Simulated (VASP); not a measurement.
What LDA and r²SCAN cost for CsAuF3

The system is a crystal of composition CsAuF3. A relaxation of cell and atoms at the r²SCAN level (5 atoms, 5×5×5 k mesh) took 6.7 min in VASP, with 1 MPI rank on an AMD EPYC (Zen 3). Every run below took under ten minutes.

Starting cell: 5 atoms, space group Pm-3m, edges of 4.568 Å, angles of 90°, 19.06 Å³ per atom. Relaxations of cell and atoms, computed with VASP 6.6.1. Settings: a 5×5×5 k mesh; no spin polarisation. Each one ran with 1 MPI rank on an AMD EPYC (Zen 3).

Method  Basis                       Relaxed volume (Å³/atom)  Gap (eV)  Wall time
LDA     PAW (Au, Cs_sv, F), 600 eV  16.89                     none      62 s
r²SCAN  PAW (Au, Cs_sv, F), 660 eV  18.04                     none      6.7 min

No ratio is drawn from the two times, since the runs differ in settings. The time of r²SCAN includes a first relaxation with PBE, which took 62 s.

Each step of the r²SCAN run was launched with:
    mpirun -np 1 vasp_std > vasp.out

Each time is the wall time of a single run on a host shared with other jobs, which makes it rough. The results hold for the settings shown, and need not be converged.
